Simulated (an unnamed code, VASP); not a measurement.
# Na3SbSe4: results and run times by method

The system is a crystal of composition Na3SbSe4. A run at the r²SCAN level (8 atoms, 5×5×5 k mesh) finished in 4.7 min in VASP, with 1 MPI rank on an AMD EPYC 7R13 (Zen 3).

Starting cell: 8 atoms, space group I-43m, edges of 6.487 Å, angles of 109.5°, 26.27 Å³ per atom. Relaxation of cell and atoms, run with the unnamed code. Settings: plane waves to 420 eV with PAW; a 6×6×6 k mesh; no spin polarisation; PBE. Result: relaxed volume 27.01 Å³/atom, gap 0.96 eV.

Another cell: 8 atoms, space group I-43m, edges of 6.528 Å, angles of 109.5°, 26.77 Å³ per atom. Single point with forces and stress, run with VASP 6.6.1. Settings: plane waves to 550 eV with PAW (Na_pv, Sb, Se); a 5×5×5 k mesh; no spin polarisation. r²SCAN took 4.7 min with 1 MPI rank on an AMD EPYC 7R13 (Zen 3). Result: gap 1.73 eV, pressure 0.0 GPa, largest force 0.140 eV/Å.

The time of r²SCAN includes a first step with PBE, which took 58 s. A busy host probably lengthened the run of r²SCAN.

Each step of the r²SCAN run was launched with `mpirun -np 1 vasp_std > vasp.out`.

Each time is the wall time of a single run on a host shared with other jobs, which makes it rough. Gaps are read on the k mesh, which can miss the band edges. Results belong to these settings; their convergence is not shown here.
